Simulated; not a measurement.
# What PBE and CCSD(T) cost for C2H7BTe

C2H7BTe has 11 atoms, and is taken here as neutral and with spin multiplicity 1. A run at the CCSD(T)/def2-TZVPP level (241 basis functions) needed 3.0 min, on 4 threads of an Arm Neoverse V2. Every run below took under five minutes.

Neighbour distances include: C–Te 2.13 to 2.18 Å, B–Te 2.41 Å, B–C 1.54 Å, C–H 1.09 Å. Single points, run with an electronic-structure code. Settings: core potential. Each run used 4 threads of an Arm Neoverse V2.

| Method | Basis | Energy (hartree) | Correlation energy (hartree) | HOMO–LUMO gap (eV) | Dipole (D) | Wall time | Notes |
| --- | --- | --- | --- | --- | --- | --- | --- |
| PBE-D4 | def2-TZVPP (241 functions) | −373.16466 | – | 4.00 | 2.59 | 2.4 s | also forces |
| r²SCAN-D4 | def2-TZVPP (241 functions) | −373.36165 | – | 4.44 | 2.54 | 4.7 s | also forces |
| PBE0-D4 | def2-TZVPP (241 functions) | −373.20452 | – | 5.82 | – | 2.8 s |  |
| ωB97M-V | def2-TZVPP (241 functions) | −373.22474 | – | 9.61 | 2.38 | 12 s | also forces |
| ωB97X-V | def2-TZVPP (241 functions) | −373.27860 | – | 9.93 | – | 7.5 s |  |
| B2PLYP | def2-TZVPP (241 functions) | −373.03952 | – | – | – | 6.0 s | 7 frozen orbitals |
| MP2 | def2-QZVPP (463 functions) | −372.65003 | −1.13102 | – | – | 21 s | 7 frozen orbitals |
| CCSD(T) | def2-TZVPP (241 functions) | −372.49729 | −0.98553 | – | – | 3.0 min | 7 frozen orbitals |

On like hardware and at like settings, r²SCAN-D4/def2-TZVPP took about 2.0 times as long as PBE-D4/def2-TZVPP, and ωB97M-V/def2-TZVPP about 4.8 times. No ratio to PBE-D4/def2-TZVPP is drawn for the other higher levels, since the runs differ in settings.

The CCSD(T)/def2-TZVPP run was launched with `dft run in.yaml --threads 4 --pin off --events-out ev --progress --plain --max-ram 10444MiB`.

Each time is the wall time of a single run on a shared host, where other jobs can slow it. The program was a development build of December 2026, and later builds may differ in speed. Unless noted, its times include a search for a lower state from other starts. The results hold for the settings shown, and need not be converged.
